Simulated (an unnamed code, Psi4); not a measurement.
WOCl3F: results and run times by method

WOCl3F (SMILES [O]=[W]([F])([Cl])([Cl])[Cl]) has 6 atoms, and is taken here as neutral and with spin multiplicity 1. A run at the CCSD(T)/def2-TZVPP level (244 basis functions) finished in 5.0 min in the unnamed code, on 4 threads of an Arm Neoverse V2.

Neighbour distances: W–Cl 2.28 Å, W–F 1.86 Å, W–O 1.67 Å. Single points, computed with the unnamed code. Settings: core potential. Each one ran with 4 threads of an Arm Neoverse V2.

Method      Basis                       Energy (hartree)  Correlation energy (hartree)  HOMO–LUMO gap (eV)  Dipole (D)  Wall time  Notes
LDA         def2-TZVPP (244 functions)  −1617.46069       –                             2.56                –           1.5 s
revPBE-D4   def2-TZVPP (244 functions)  −1622.94579       –                             2.64                –           2.2 s
B97M-V      def2-TZVPP (244 functions)  −1622.74339       –                             3.06                –           10 s
r²SCAN-D4   def2-TZVPP (244 functions)  −1623.04156       –                             2.94                0.70        6.5 s      also forces
HSE06-D4    def2-TZVPP (244 functions)  −1622.48478       –                             3.82                –           4.6 s
PBE0-D4     def2-TZVPP (244 functions)  −1622.51527       –                             4.59                –           4.0 s
r²SCANh-D4  def2-TZVPP (244 functions)  −1622.99158       –                             3.69                –           7.5 s
PBE-QIDH    def2-TZVPP (244 functions)  −1622.13832       –                             –                   –           7.0 s      17 frozen orbitals
MP2         def2-QZVPP (405 functions)  −1621.30208       −1.74051                      –                   –           15 s       17 frozen orbitals
RPA@PBE     def2-TZVPP (244 functions)  −1621.72657       −2.32473                      –                   –           8.0 s      17 frozen orbitals
CCSD(T)     def2-TZVPP (244 functions)  −1621.15010       −1.63632                      –                   –           5.0 min    17 frozen orbitals

With matching settings and hardware, PBE-QIDH/def2-TZVPP took about 4.7 times as long as LDA/def2-TZVPP, RPA@PBE/def2-TZVPP about 5.3 times and CCSD(T)/def2-TZVPP about 200 times. No ratio to LDA/def2-TZVPP is drawn for r²SCAN-D4/def2-TZVPP or MP2/def2-QZVPP, since the runs differ in settings.

Neighbour distances: W–Cl 2.28 Å, W–F 1.86 Å, W–O 1.67 Å. Single points, run with Psi4 1.11. Settings: density fitting; core potential.

Method     Basis                       Energy (hartree)  Correlation energy (hartree)  HOMO–LUMO gap (eV)  Dipole (D)  Notes
PBE-D4     def2-TZVPP (244 functions)  −1622.49020       –                             2.62                0.69
r²SCAN-D4  def2-TZVPP (244 functions)  −1623.04156       –                             2.94                0.69
ωB97M-V    def2-TZVPP (244 functions)  −1622.94027       –                             8.82                0.66
MP2        def2-QZVPP (405 functions)  −1621.30121       −1.73983                      –                   –           17 frozen orbitals; density fitting for correlation

No ratio to PBE-D4/def2-TZVPP is drawn for r²SCAN-D4/def2-TZVPP, ωB97M-V/def2-TZVPP or MP2/def2-QZVPP, since the runs differ in hardware or settings.

The CCSD(T)/def2-TZVPP run was launched with:
    dft run in.yaml --threads 4 --pin off --events-out ev --progress --plain --max-ram 10444MiB

Each time is the wall time of a single run on a shared host, where other jobs can slow it. The times of the unnamed code are those of a development build of December 2026. Unless noted, its times include a search for a lower state from other starts. The results hold for the settings shown, and need not be converged.
